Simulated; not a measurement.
The cost of calculations on C3H5Ge

C3H5Ge (SMILES C[C+]=[CH][GeH]) has 9 atoms, and is taken here with a charge of +1 and with spin multiplicity 1. A run at the r²SCAN-D4/def2-SVP level (99 basis functions) needed 2.8 s, on 2 threads of an Intel Xeon at 2.5 GHz (Skylake/Cascade Lake). Every run below took under ten seconds.

Neighbour distances: Ge–C 2.18 Å, C–C 1.24 to 1.41 Å, Ge–H 1.61 Å, C–H 1.07 to 1.10 Å. Single points, run with an electronic-structure code. Hardware for each run: 2 threads of an Intel Xeon at 2.5 GHz (Skylake/Cascade Lake).

Method     Basis                    Energy (hartree)  HOMO–LUMO gap (eV)  Wall time  Notes
r²SCAN-D4  def2-SVP (99 functions)  −2193.54088       3.19                2.8 s      no search from other starts
HF         STO-3G (38 functions)    −2166.56106       –                   0.43 s

No ratio is drawn from the two times, since the runs differ in settings.

The r²SCAN-D4/def2-SVP run was launched with:
    dft run input.yaml --threads 2 --pin off --max-ram 4350MiB --events-out events.jsonl --progress --plain --runs-dir runs

Each time is the wall time of a single run on a host shared with other jobs, which makes it rough. The program was a development build of December 2026, and later builds may differ in speed. Unless noted, its times include a search for a lower state from other starts. The results hold for the settings shown, and need not be converged.
